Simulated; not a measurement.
# What PBE and MP2 cost for CH3Cl3OZr

CH3Cl3OZr has 9 atoms, and is taken here as neutral and with spin multiplicity 1. A run at the MP2/def2-SVP level (128 basis functions) took 35 s, on 1 thread of an Intel Xeon at 2.7 GHz. Every run below took under a minute.

Neighbour distances include: Zr–Cl 2.27 Å, Zr–O 1.84 Å, Zr–C 2.77 Å, C–O 1.41 Å. Single points with forces, computed with an electronic-structure code. Each one ran with 1 thread of an Intel Xeon at 2.7 GHz.
- PBE (STO-3G, 67 functions): 13 s; energy −4983.24423 hartree, HOMO–LUMO gap 5.52 eV, dipole 3.75 D
- HF (def2-SVP, 128 functions; core potential): 16 s; energy −1539.26819 hartree, HOMO–LUMO gap 14.36 eV, dipole 2.99 D
- PBE0 (def2-SVP, 128 functions; core potential): 27 s; energy −1541.95880 hartree, HOMO–LUMO gap 7.54 eV, dipole 2.90 D
- MP2 (def2-SVP, 128 functions; 17 frozen orbitals; core potential): 35 s; energy −1540.24439 hartree, correlation energy −0.97620 hartree

On like hardware and at like settings, MP2/def2-SVP took about 1.3 times as long as PBE0/def2-SVP.

The MP2/def2-SVP run was launched with `dft run in.yaml --threads 1 --pin off --max-ram 3480MiB --events-out events.jsonl --progress --plain --runs-dir runs`.

Each time is the wall time of a single run on a shared host, where other jobs can slow it. The times of the program are those of a development build of December 2026. Unless noted, its times include a search for a lower state from other starts. Results belong to these settings; their convergence is not shown here.
